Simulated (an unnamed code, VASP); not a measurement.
# How long does r²SCAN take for NbAuSb2?

The system is a crystal of composition NbAuSb2. A relaxation of cell and atoms at the r²SCAN+rVV10 level (8 atoms, 6×6×4 k mesh) took 5.1 min in the unnamed code, on 4 threads of an Arm Neoverse V1.

Starting cell: 8 atoms, space group Cc, edges of 5.675, 5.675 and 6.811 Å, angles of 106.2°, 106.2° and 56.6°, 21.71 Å³ per atom. Relaxation of cell and atoms, computed with the unnamed code. Settings: plane waves to 500 eV with PAW; a 6×6×4 k mesh; no spin polarisation. r²SCAN+rVV10 took 5.1 min on 4 threads of an Arm Neoverse V1. Result: relaxed volume 22.23 Å³/atom, no gap.

The cell is the same as at the start above. Single point with forces and stress, run with VASP 6.6.1. Settings: plane waves to 500 eV with PAW (Au, Nb_sv, Sb); a 4×4×4 k mesh; no spin polarisation; PBEsol. Result: no gap, pressure −0.2 GPa, largest force 0.010 eV/Å.

The r²SCAN+rVV10 run was launched with `dft run input.yaml --threads 4 --pin off --max-ram 4608MiB --backend cpu --events-out ev --progress --plain --runs-dir out`.

Times are wall-clock times, each measured once on a shared host, where other jobs can slow it. The times of the unnamed code are those of a development build of December 2026. The results hold for the settings shown, and need not be converged.
